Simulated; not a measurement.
What PBE and B3LYP cost for C7H9Cl3Ti

C7H9Cl3Ti has 20 atoms, and is taken here with a charge of +1 and with spin multiplicity 2. A run at the B3LYP-D4/def2-TZVP level (427 basis functions) took 24 s, on 6 threads of an Intel Xeon 6975P-C (Granite Rapids), building on an earlier run.

Neighbour distances: Ti–Cl 2.22 Å, Ti–C 2.35 Å, C–C 1.42 to 1.49 Å, C–H 1.09 to 1.10 Å. Single points, computed with an electronic-structure code. Settings: def2-TZVP (427 functions); unrestricted; no search from other starts. Each run used 6 threads of an Intel Xeon 6975P-C (Granite Rapids).

Method    Energy (hartree)  Wall time  Notes
PBE-D4    −2501.19125       20 s       started from an earlier run
B3LYP-D4  −2502.38706       24 s       started from an earlier run
PBE0-D4   −2501.32495       30 s

No ratio to PBE-D4 is drawn for B3LYP-D4 or PBE0-D4, because of different settings or a start from an earlier run.

The B3LYP-D4 run was launched with:
    dft run in.yaml --threads 6 --pin off --events-out ev --progress --plain --max-ram 7833MiB

Times are wall-clock times, each measured once on a shared host, where other jobs can slow it. The program was a development build of December 2026, and later builds may differ in speed. Results belong to these settings; their convergence is not shown here.
